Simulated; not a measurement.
# Si2NH3IF at 3 levels of theory: results, times and hardware

Si2NH3IF (SMILES F[Si]N[SiH2]I) has 8 atoms, and is taken here as neutral and with spin multiplicity 1. A run at the CCSD(T)/def2-SVP level (105 basis functions) needed 11 s, on 2 threads of an Arm Neoverse V1. Every run below took under a minute.

Neighbour distances include: Si–I 2.47 Å, Si–F 1.65 Å, Si–N 1.75 Å, Si–H 1.49 Å. Single points, computed with an electronic-structure code. Settings: core potential. Each run used 2 threads of an Arm Neoverse V1.

| Method | Basis | Energy (hartree) | Correlation energy (hartree) | Wall time | Notes |
| --- | --- | --- | --- | --- | --- |
| MP2 | def2-TZVPP (238 functions) | −1031.56348 | −1.17408 | 7.2 s | 16 frozen orbitals |
| CCSD(T) | def2-SVP (105 functions) | −1030.67241 | −0.70197 | 11 s | 16 frozen orbitals |

No ratio is drawn from the two times, since the runs differ in settings.

Another geometry was used too. Neighbour distances include: Si–I 2.47 Å, Si–F 1.65 Å, Si–N 1.72 Å, Si–H 1.45 Å. Single point, run with an electronic-structure code. Settings: def2-SVP (105 functions); no search from other starts; core potential. r²SCAN-D4 took 2.2 s on 2 threads of an Arm Neoverse V1. Result: energy −1032.88714 hartree.

The CCSD(T)/def2-SVP run was launched with `dft run input.yaml --threads 2 --pin off --max-ram 4350MiB --events-out events.jsonl --progress --plain --runs-dir runs`.

Each time is the wall time of a single run on a host shared with other jobs, which makes it rough. The times of the program are those of a development build of December 2026. Unless noted, its times include a search for a lower state from other starts. Results belong to these settings; their convergence is not shown here.
